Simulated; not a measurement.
# Timings for InSi30C32: PBEsol and HSE06

The system is a supercell of composition InSi30C32 with a charge of −1 per cell. A run at the HSE06 level (63 atoms, 1×1×1 shifted k mesh) finished in 16 s, on one NVIDIA H100 GPU and 4 threads of an AMD EPYC 7R13 (Zen 3).

Cell: 63 atoms, edges of 8.714 Å, angles of 90°, 10.50 Å³ per atom. Single point with forces, populations and analysis of states, computed with an electronic-structure code. Settings: plane waves to 420 eV with PAW; a 1×1×1 shifted k mesh; no spin polarisation; symmetry off. HSE06 took 16 s on one NVIDIA H100 GPU and 4 threads of an AMD EPYC 7R13 (Zen 3). Result: largest force 0.236 eV/Å.

At one k point in this cell, the results of HSE06 may be off.

Starting cell: 63 atoms, edges of 8.714 Å, angles of 90°, 10.50 Å³ per atom. Its atoms' positions may differ from those above. Relaxation of the atoms, computed with an electronic-structure code. Further output: populations and fields on a grid. Settings: plane waves to 420 eV with PAW; a 1×1×1 shifted k mesh; no spin polarisation; symmetry off. PBEsol took 17 s on one NVIDIA H100 GPU and 4 threads of an AMD EPYC 7R13 (Zen 3). Result: gap 0.34 eV.

The HSE06 run was launched with `dft run in.yaml --threads 4 --pin off --max-ram 42750MiB --runs-dir r --events-out ev --progress --plain --backend cuda --devices 0, --max-vram 37GiB`.

Each time is the wall time of a single run on a host shared with other jobs, which makes it rough. Other jobs may have used the GPU too. The program was a development build of December 2026, and later builds may differ in speed. Gaps lie between the cell's highest filled and lowest empty level on the k mesh. The 1×1×1 mesh is coarse, and a denser one would cost more. Results belong to these settings; their convergence is not shown here.
